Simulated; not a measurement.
# Sc2Pt3Si2 at 3 levels of theory: results, times and hardware

The system is a crystal of composition Sc2Pt3Si2. A relaxation of cell and atoms at the r²SCAN level (14 atoms, 5×3×7 k mesh) needed 43 s, on 4 threads of an AMD EPYC 9R45 (Zen 5). Every run below took under a minute.

Starting cell: 14 atoms, space group Pbam, edges of 6.349, 8.680 and 4.032 Å, angles of 90°, 15.87 Å³ per atom. Relaxations of cell and atoms, run with an electronic-structure code. Settings: a 5×3×7 k mesh; no spin polarisation. Each run used 4 threads of an AMD EPYC 9R45 (Zen 5).

| Method | Basis | Relaxed volume (Å³/atom) | Gap (eV) | Wall time |
| --- | --- | --- | --- | --- |
| LDA | PAW (an earlier set), 420 eV | 15.41 | none | 21 s |
| PBE | PAW (an earlier set), 420 eV | 16.30 | none | 22 s |
| r²SCAN | PAW (an earlier set), 500 eV | 16.05 | none | 43 s |

No ratio to PBE is drawn for r²SCAN, since the runs differ in settings.

The r²SCAN run was launched with `dft run input.yaml --threads 4 --pin off --max-ram 10240MiB --backend cpu --events-out ev --progress --plain --runs-dir out`.

Each time is the wall time of a single run on a host shared with other jobs, which makes it rough. The times of the program are those of a development build of December 2026. The results hold for the settings shown, and need not be converged.
